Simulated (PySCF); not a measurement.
# C7H7OPS at 2 levels of theory: results, times and hardware

C7H7OPS (SMILES CSc1cccpc1C=O) has 17 atoms, and is taken here as neutral and with spin multiplicity 1. An NMR calculation at the PBE0/pcSseg-1 level (219 basis functions) took 36 s in PySCF, on 1 thread of an Arm Neoverse V2.

Neighbour distances include: C–S 1.77 to 1.80 Å, C–P 1.73 to 1.75 Å, C–O 1.21 Å, C–C 1.39 to 1.48 Å. NMR calculations, run with PySCF 2.14.0 (with in-house routines). Settings: pcSseg-1 (219 functions); density fitting. Each run used 1 thread of an Arm Neoverse V2.
- PBE0 (continuum solvent, water): 36 s; mean C shielding 45.4 ppm, mean H shielding 25.06 ppm, HOMO–LUMO gap 4.11 eV
- ωB97X-D: 48 s; mean C shielding 45.9 ppm, mean H shielding 25.48 ppm, HOMO–LUMO gap 7.69 eV

No cost ratio is given, since the runs differ in settings.

Each time is the wall time of a single run on a shared host, where other jobs can slow it. Results belong to these settings; their convergence is not shown here.
